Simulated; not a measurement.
# How long does CCSD(T) take for C4H10BF?

C4H10BF (SMILES CB(F)C(C)C) has 16 atoms, and is taken here as neutral and with spin multiplicity 1. A run at the CCSD(T)/def2-SVP level (134 basis functions) needed 36 s, on 2 threads of an Arm Neoverse V1. Every run below took under a minute.

Neighbour distances: B–F 1.34 Å, C–C 1.52 to 1.54 Å, B–C 1.57 to 1.58 Å, C–H 1.10 to 1.11 Å. Single points, computed with an electronic-structure code. Each run used 2 threads of an Arm Neoverse V1.
- MP2 (def2-TZVPP, 326 functions; 6 frozen orbitals): 12 s; energy −282.66011 hartree, correlation energy −1.05370 hartree
- CCSD(T) (def2-SVP, 134 functions; 6 frozen orbitals): 36 s; energy −282.22345 hartree, correlation energy −0.93763 hartree

No ratio is drawn from the two times, since the runs differ in settings.

Another geometry was used too. Neighbour distances: B–F 1.33 Å, C–C 1.53 to 1.54 Å, B–C 1.58 to 1.60 Å, C–H 1.09 to 1.10 Å. Single point, computed with an electronic-structure code. Settings: def2-SVP (134 functions); no search from other starts. r²SCAN-D4 took 2.5 s on 2 threads of an Arm Neoverse V1. Result: energy −282.83869 hartree.

The CCSD(T)/def2-SVP run was launched with `dft run input.yaml --threads 2 --pin off --max-ram 4350MiB --events-out events.jsonl --progress --plain --runs-dir runs`.

Each time is the wall time of a single run on a shared host, where other jobs can slow it. The program was a development build of December 2026, and later builds may differ in speed. Unless noted, its times include a search for a lower state from other starts. The results hold for the settings shown, and need not be converged.
